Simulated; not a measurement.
The cost of calculations on C3H10AlN

C3H10AlN has 15 atoms, and is taken here as neutral and with spin multiplicity 1. A run at the CCSD(T)/def2-TZVPP level (306 basis functions) finished in 14 min, on 4 threads of an Arm Neoverse V1.

Neighbour distances include: Al–N 2.00 Å, Al–C 1.96 Å, C–N 1.53 Å, C–C 1.51 to 1.52 Å. Single points, computed with an electronic-structure code. Hardware for each run: 4 threads of an Arm Neoverse V1.

Method     Basis                       Energy (hartree)  Correlation energy (hartree)  HOMO–LUMO gap (eV)  Dipole (D)  Wall time  Notes
PBE-D4     def2-TZVPP (306 functions)  −417.21138        –                             4.61                3.32        3.4 s      also forces
r²SCAN-D4  def2-TZVPP (306 functions)  −417.45003        –                             5.29                3.32        6.5 s      also forces
B3LYP-D4   def2-TZVPP (306 functions)  −417.63393        –                             6.13                3.21        6.5 s      also forces
PBE0-D4    def2-TZVPP (306 functions)  −417.26273        –                             6.58                –           3.9 s
ωB97X-V    def2-TZVPP (306 functions)  −417.49501        –                             10.75               –           11 s
B2PLYP     def2-TZVPP (306 functions)  −417.30216        –                             –                   –           7.5 s      9 frozen orbitals
MP2        def2-QZVPP (598 functions)  −416.75478        −0.88518                      –                   –           38 s       9 frozen orbitals
CCSD(T)    def2-TZVPP (306 functions)  −416.77463        −0.92053                      –                   –           14 min     9 frozen orbitals

With matching settings and hardware, r²SCAN-D4/def2-TZVPP took about 1.9 times as long as PBE-D4/def2-TZVPP, and B3LYP-D4/def2-TZVPP about 1.9 times. No ratio to PBE-D4/def2-TZVPP is drawn for the other higher levels, since the runs differ in settings.

The CCSD(T)/def2-TZVPP run was launched with:
    dft run in.yaml --threads 4 --pin off --events-out ev --progress --plain --max-ram 10444MiB

Times are wall-clock times, each measured once on a shared host, where other jobs can slow it. The program was a development build of December 2026, and later builds may differ in speed. Unless noted, its times include a search for a lower state from other starts. Results belong to these settings; their convergence is not shown here.
